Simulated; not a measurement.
# How long does r²SCAN take for KZnAs?

The system is a crystal of composition KZnAs. A relaxation of cell and atoms at the r²SCAN level (6 atoms, 12×12×4 k mesh) needed 2.5 min, on 1 thread of an Arm Neoverse V1.

Starting cell: 6 atoms, space group P6_3/mmc, edges of 4.209, 4.209 and 10.228 Å, angles of 90°, 90° and 120°, 26.15 Å³ per atom. Relaxations of cell and atoms, run with an electronic-structure code. Settings: a 12×12×4 k mesh; no spin polarisation.

| Method | Basis | Relaxed volume (Å³/atom) | Gap (eV) | Wall time | Hardware |
| --- | --- | --- | --- | --- | --- |
| PBE-D3(BJ) | PAW, 420 eV | 25.78 | 0.45 | 56 s | 1 thread, Intel Xeon 6975P-C (Granite Rapids) |
| r²SCAN | PAW, 500 eV | 26.20 | 0.84 | 2.5 min | 1 thread, Arm Neoverse V1 |

No cost ratio is given, since the runs differ in hardware and settings.

The r²SCAN run was launched with `dft run input.yaml --threads 1 --pin off --max-ram 2560MiB --backend cpu --events-out ev --progress --plain --runs-dir out`.

Each time is the wall time of a single run on a shared host, where other jobs can slow it. The times of the program are those of a development build of December 2026. Gaps are read on the k mesh, which can miss the band edges. Results belong to these settings; their convergence is not shown here.
